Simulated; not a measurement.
# Al2H6O2 at 2 levels of theory: results, times and hardware

Al2H6O2 has 10 atoms, and is taken here as neutral and with spin multiplicity 1. A geometry optimisation at the B3LYP-D4/def2-SVP level (94 basis functions) finished in 28 s, on 2 threads of an Arm Neoverse V1. Every run below took under a minute.

Neighbour distances at the start: Al–O 1.73 to 1.76 Å, Al–H 1.59 Å, O–H 0.96 to 0.99 Å. No bond of normal length joins AlH3O and AlH3O, which come within 2.21 Å. Geometry optimisation, computed with an electronic-structure code. Settings: 6-31G* (80 functions). PBE0 took 52 s on 1 thread of an Intel Xeon 6975P-C (Granite Rapids). Result: energy −638.59890 hartree, dipole 1.56 D.

Neighbour distances at the start: Al–O 1.72 to 1.76 Å, Al–H 1.57 to 1.58 Å, O–H 0.96 to 0.99 Å. No bond of normal length joins AlH3O and AlH3O, which come within 2.21 Å. Geometry optimisation, run with an electronic-structure code. Settings: def2-SVP (94 functions). B3LYP-D4 took 28 s on 2 threads of an Arm Neoverse V1. Result: energy −638.80285 hartree, dipole 3.39 D.

The B3LYP-D4/def2-SVP run was launched with `dft run input.yaml --threads 2 --pin off --max-ram 3072MiB --backend cpu --events-out ev --progress --plain --runs-dir out`.

Times are wall-clock times, each measured once on a shared host, where other jobs can slow it. The program was a development build of December 2026, and later builds may differ in speed. Unless noted, its times include a search for a lower state from other starts. Results belong to these settings; their convergence is not shown here.
